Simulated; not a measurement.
# CH3F3OSn: results and run times by method

CH3F3OSn (SMILES O[CH2][Sn]([F])([F])[F]) has 9 atoms, and is taken here as neutral and with spin multiplicity 1. A run at the CCSD(T)/def2-SVP level (111 basis functions) needed 23 s, on 2 threads of an Arm Neoverse V2. Every run below took under a minute.

Neighbour distances include: Sn–F 1.92 to 1.94 Å, Sn–C 2.18 Å, C–O 1.37 Å, O–H 0.97 Å. Single points, run with an electronic-structure code. Settings: core potential. Each run used 2 threads of an Arm Neoverse V2.

| Method | Basis | Energy (hartree) | Correlation energy (hartree) | HOMO–LUMO gap (eV) | Dipole (D) | Wall time | Notes |
| --- | --- | --- | --- | --- | --- | --- | --- |
| PBE0 | def2-SVPD (168 functions) | −628.33966 | – | 6.28 | 4.25 | 6.0 s | also forces |
| MP2 | def2-TZVPP (247 functions) | −627.88825 | −1.48589 | – | – | 6.6 s | 9 frozen orbitals |
| CCSD(T) | def2-SVP (111 functions) | −626.90017 | −1.04215 | – | – | 23 s | 9 frozen orbitals |

No ratio to PBE0/def2-SVPD is drawn for MP2/def2-TZVPP or CCSD(T)/def2-SVP, since the runs differ in settings.

The CCSD(T)/def2-SVP run was launched with `dft run input.yaml --threads 2 --pin off --max-ram 4350MiB --events-out events.jsonl --progress --plain --runs-dir runs`.

Times are wall-clock times, each measured once on a shared host, where other jobs can slow it. The times of the program are those of a development build of December 2026. Unless noted, its times include a search for a lower state from other starts. Results belong to these settings; their convergence is not shown here.
